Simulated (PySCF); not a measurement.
How long does B2PLYP take for C2H7BBrS?

C2H7BBrS (SMILES CSC[BH2-]Br) has 12 atoms, and is taken here with a charge of −1 and with spin multiplicity 1. A run at the B2PLYP/def2-SVPD level (184 basis functions) finished in 80 s in PySCF, on 1 thread of an Intel Xeon at 2.7 GHz. Every run below took under five minutes.

Neighbour distances include: B–Br 2.04 Å, C–S 1.81 to 1.83 Å, B–C 1.64 Å, C–H 1.09 to 1.10 Å. Single points, computed with PySCF 2.14.0. Hardware for each run: 1 thread of an Intel Xeon at 2.7 GHz.

Method  Basis                      Energy (hartree)  HOMO–LUMO gap (eV)  Wall time  Notes
PBE     6-31G* (106 functions)     −3076.65318       4.95                90 s       also forces
HF      def2-SVP (127 functions)   −3073.98200       12.95               30 s       also forces
B3LYP   6-31G* (106 functions)     −3077.42890       6.71                67 s       also forces
PBE0    def2-SVP (127 functions)   −3076.62090       7.01                81 s       also forces
B2PLYP  def2-SVPD (184 functions)  −3076.55232       –                   80 s       17 frozen orbitals

With matching settings and hardware, B3LYP/6-31G* took about 0.75 times as long as PBE/6-31G*. A ratio under one can come from fewer iterations or a quieter host. No ratio to PBE/6-31G* is drawn for PBE0/def2-SVP or B2PLYP/def2-SVPD, since the runs differ in settings.

The B2PLYP/def2-SVPD run was launched with:
    OMP_NUM_THREADS=1 python run.py

Times are wall-clock times, each measured once on a host shared with other jobs, which makes it rough. Results belong to these settings; their convergence is not shown here.
